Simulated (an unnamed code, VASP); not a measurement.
# How long does HSE06 take for TlGaSe2?

The system is a crystal of composition TlGaSe2. A run at the HSE06 level (8 atoms, 4×4×4 k mesh) needed 3.4 min in the unnamed code, on one NVIDIA H100 GPU and 2 threads of an AMD EPYC 7R13 (Zen 3).

Cell: 8 atoms, space group I4/mcm, edges of 6.519 Å, angles of 104°, 104° and 121°, 25.84 Å³ per atom. Single points with forces, stress and bands on a path, run with the unnamed code. Settings: no spin polarisation.
- PBE (plane waves to 420 eV with PAW; 6×6×6 mesh): 15 s on 2 threads of an AMD EPYC 7R13 (Zen 3); gap 0.42 eV, pressure 2.6 GPa, largest force 0.263 eV/Å
- r²SCAN (plane waves to 500 eV with PAW; 6×6×6 mesh): 21 s on 2 threads of an AMD EPYC 7R13 (Zen 3); gap 0.77 eV, pressure 1.0 GPa, largest force 0.038 eV/Å
- HSE06 (plane waves to 420 eV with PAW; 4×4×4 mesh; also fields on a grid): 3.4 min on one NVIDIA H100 GPU and 2 threads of an AMD EPYC 7R13 (Zen 3); gap 0.93 eV, pressure 1.2 GPa, largest force 0.053 eV/Å
- PBE0 (plane waves to 420 eV with PAW; 4×4×4 mesh): 2.3 min on one NVIDIA H100 GPU and 2 threads of an AMD EPYC 7R13 (Zen 3); gap 1.54 eV, pressure 1.1 GPa, largest force 0.072 eV/Å
- r²SCAN0 (plane waves to 500 eV with PAW; 4×4×4 mesh; also fields on a grid): 2.2 min on one NVIDIA H100 GPU and 2 threads of an AMD EPYC 7R13 (Zen 3); gap 1.81 eV, pressure 0.3 GPa, largest force 0.245 eV/Å

No ratio to PBE is drawn for the higher levels, since the runs differ in hardware or settings.

Starting cell: 8 atoms, space group I4/mcm, edges of 6.554, 6.566 and 6.566 Å, angles of 104.4°, 119.9° and 60.1°, 26.53 Å³ per atom. Relaxation of cell and atoms, run with VASP 6.6.1. Settings: plane waves to 550 eV with PAW (Ga_d, Se, Tl_d); a 5×5×5 k mesh; no spin polarisation. r²SCAN result: relaxed volume 26.68 Å³/atom, gap 1.04 eV.

r²SCAN includes a first relaxation with PBE.

Each step of the r²SCAN (VASP) run was launched with `mpirun -np 1 vasp_std > vasp.out`.

Each time is the wall time of a single run on a host shared with other jobs, which makes it rough. Other jobs may have used the GPU too. The unnamed code was a development build of December 2026, and later builds may differ in speed. Gaps are read on the k mesh, which can miss the band edges. The results hold for the settings shown, and need not be converged.
